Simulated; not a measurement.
# How long does B2GP-PLYP take for C2H6F2OSi?

C2H6F2OSi (SMILES C[SiH](F)OCF) has 12 atoms, and is taken here as neutral and with spin multiplicity 3, which need not be its ground state. A run at the B2GP-PLYP/ANO-RCC-VTZP level (268 basis functions) needed 6.3 min, on 4 threads of an Arm Neoverse V2. Every run below took under ten minutes.

Neighbour distances include: Si–F 1.60 Å, Si–O 1.65 Å, Si–C 1.84 Å, C–F 1.38 Å. Single point, computed with an electronic-structure code. Settings: STO-3G (40 functions); unrestricted; density fitting. RPA@PBE0 (10 frozen orbitals) took 2.9 s on 4 threads of an Arm Neoverse V2. Result: energy −633.88064 hartree, correlation energy −0.38800 hartree.

Another geometry was used too. Neighbour distances include: Si–F 1.84 Å, Si–O 2.04 Å, Si–C 1.88 Å, C–F 1.40 Å. The geometry need not be a minimum. Single point with forces, computed with an electronic-structure code. Settings: ANO-RCC-VTZP (268 functions); unrestricted. B2GP-PLYP (10 frozen orbitals) took 6.3 min on 4 threads of an Arm Neoverse V2. Result: energy −644.32474 hartree.

The B2GP-PLYP/ANO-RCC-VTZP run was launched with `dft run in.yaml --threads 4 --pin off --events-out ev --progress --plain --max-ram 10444MiB`.

Times are wall-clock times, each measured once on a host shared with other jobs, which makes it rough. The program was a development build of December 2026, and later builds may differ in speed. Unless noted, its times include a search for a lower state from other starts. Results belong to these settings; their convergence is not shown here.
